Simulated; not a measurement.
# Timings for C3H3CaLi: HF and r²SCAN

C3H3CaLi has 8 atoms, and is taken here as neutral and with spin multiplicity 1. A run at the r²SCAN-D4/def2-SVP level (90 basis functions) took 1.3 s, on 2 threads of an Intel Xeon Platinum 8488C (Sapphire Rapids). Every run below took under ten seconds.

Neighbour distances: Ca–C 2.43 Å, C–C 1.29 to 1.44 Å, Li–C 2.02 to 2.15 Å, C–H 1.10 Å. Single points, run with an electronic-structure code. Each one ran with 2 threads of an Intel Xeon Platinum 8488C (Sapphire Rapids).
- r²SCAN-D4 (def2-SVP, 90 functions; no search from other starts): 1.3 s; energy −800.82780 hartree
- HF (STO-3G, 36 functions): 0.16 s; energy −791.13086 hartree

No cost ratio is given, since the runs differ in settings.

The r²SCAN-D4/def2-SVP run was launched with `dft run input.yaml --threads 2 --pin off --max-ram 4350MiB --events-out events.jsonl --progress --plain --runs-dir runs`.

Times are wall-clock times, each measured once on a shared host, where other jobs can slow it. The program was a development build of December 2026, and later builds may differ in speed. Unless noted, its times include a search for a lower state from other starts. Results belong to these settings; their convergence is not shown here.
